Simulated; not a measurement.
# What PBE and RPA@PBE cost for Cd9O8

Cd9O8 has 17 atoms, and is taken here with a charge of +1 and with spin multiplicity 2. A run at the RPA@PBE/def2-SVP level (391 basis functions) needed 21 s, on one NVIDIA H100 GPU and 2 threads of an AMD EPYC 7R13 (Zen 3), building on an earlier run.

Neighbour distances: Cd–Cd 2.74 to 3.52 Å, Cd–O 2.28 to 2.60 Å, O–O 1.29 to 1.41 Å. Single points, run with an electronic-structure code. Settings: unrestricted; no search from other starts; core potential; started from an earlier run. Hardware for each run: one NVIDIA H100 GPU and 2 threads of an AMD EPYC 7R13 (Zen 3).

| Method | Basis | Energy (hartree) | Correlation energy (hartree) | Wall time | Notes |
| --- | --- | --- | --- | --- | --- |
| PBE-D4 | def2-SVP (391 functions) | −2109.97373 | – | 12 s |  |
| r²SCAN-D4 | def2-TZVP (608 functions) | −2111.79056 | – | 23 s | density fitting |
| PBE0-D4 | def2-SVP (391 functions) | −2109.76325 | – | 22 s |  |
| MP2 | def2-SVP (391 functions) | −2104.12594 | −4.81379 | 25 s | 8 frozen orbitals |
| RPA@PBE | def2-SVP (391 functions) | −2105.65205 | −6.77879 | 21 s | 8 frozen orbitals |

No ratio to PBE-D4/def2-SVP is drawn for the higher levels, because of different settings or a start from an earlier run. ⟨S²⟩ of the unrestricted determinant reaches 2.45, against 0.75 for a pure spin state.

The RPA@PBE/def2-SVP run was launched with `dft run in.yaml --threads 2 --pin off --events-out ev --progress --plain --max-ram 32768MiB --backend cuda --devices 0, --max-vram 18GiB`.

Times are wall-clock times, each measured once on a shared host, where other jobs can slow it. Other jobs may have used the GPU too. The program was a development build of December 2026, and later builds may differ in speed. Results belong to these settings; their convergence is not shown here.
